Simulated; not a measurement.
Sr2Ge2As: results and run times by method

The system is a crystal of composition Sr2Ge2As. A run at the r²SCAN level (5 atoms, 12×12×4 k mesh) took 97 s, on 1 thread of an Intel Xeon 6975P-C (Granite Rapids). Every run below took under five minutes.

Cell: 5 atoms, space group P-3m1, edges of 4.281, 4.281 and 9.441 Å, angles of 90°, 90° and 120°, 29.98 Å³ per atom. Single points with forces and stress, computed with an electronic-structure code. Settings: no spin polarisation. Each run used 1 thread of an Intel Xeon 6975P-C (Granite Rapids).

Method  Basis        k mesh   Gap (eV)  Pressure (GPa)  Largest force (eV/Å)  Wall time  Notes
LDA     PAW, 420 eV  12×12×4  none      −3.3            0.133                 64 s       also bands on a path, DOS, Bader charges, populations and fields on a grid
PBE     PAW, 420 eV  6×6×2    none      0.1             0.041                 3.0 s
r²SCAN  PAW, 500 eV  12×12×4  none      −0.8            0.123                 97 s       also bands on a path, DOS, Bader charges, populations and fields on a grid

No ratio to PBE is drawn for r²SCAN, since the runs differ in settings.

The r²SCAN run was launched with:
    dft run input.yaml --threads 1 --pin off --max-ram 3072MiB --backend cpu --events-out ev --progress --plain --runs-dir out

Each time is the wall time of a single run on a host shared with other jobs, which makes it rough. The program was a development build of December 2026, and later builds may differ in speed. The results hold for the settings shown, and need not be converged.
